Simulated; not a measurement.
What r²SCANh and PBE0 cost for HfHOBr3

HfHOBr3 has 6 atoms, and is taken here with a charge of +1 and with spin multiplicity 2. A run at the PBE0/def2-SVPD level (189 basis functions) took 36 s, on 2 threads of an Intel Xeon 6975P-C (Granite Rapids). Every run below took under a minute.

Neighbour distances: Hf–Br 2.49 Å, Hf–O 1.88 Å, O–H 0.95 Å. Single point, computed with an electronic-structure code. Settings: def2-SVP (147 functions); unrestricted; scalar-relativistic; core potential. r²SCANh-D3(BJ) took 17 s on 4 threads of an AMD EPYC 9R45 (Zen 5). Result: energy −7919.29168 hartree.

Another geometry was used too. Neighbour distances: Hf–Br 2.49 Å, Hf–O 1.88 Å, O–H 0.96 Å. Single point, run with an electronic-structure code. Settings: def2-SVPD (189 functions); unrestricted; core potential. PBE0 took 36 s on 2 threads of an Intel Xeon 6975P-C (Granite Rapids). Result: energy −7844.27138 hartree.

The PBE0/def2-SVPD run was launched with:
    dft run input.yaml --threads 2 --pin off --max-ram 6090MiB --events-out events.jsonl --progress --plain --runs-dir runs

Times are wall-clock times, each measured once on a shared host, where other jobs can slow it. The times of the program are those of a development build of December 2026. Unless noted, its times include a search for a lower state from other starts. Results belong to these settings; their convergence is not shown here.
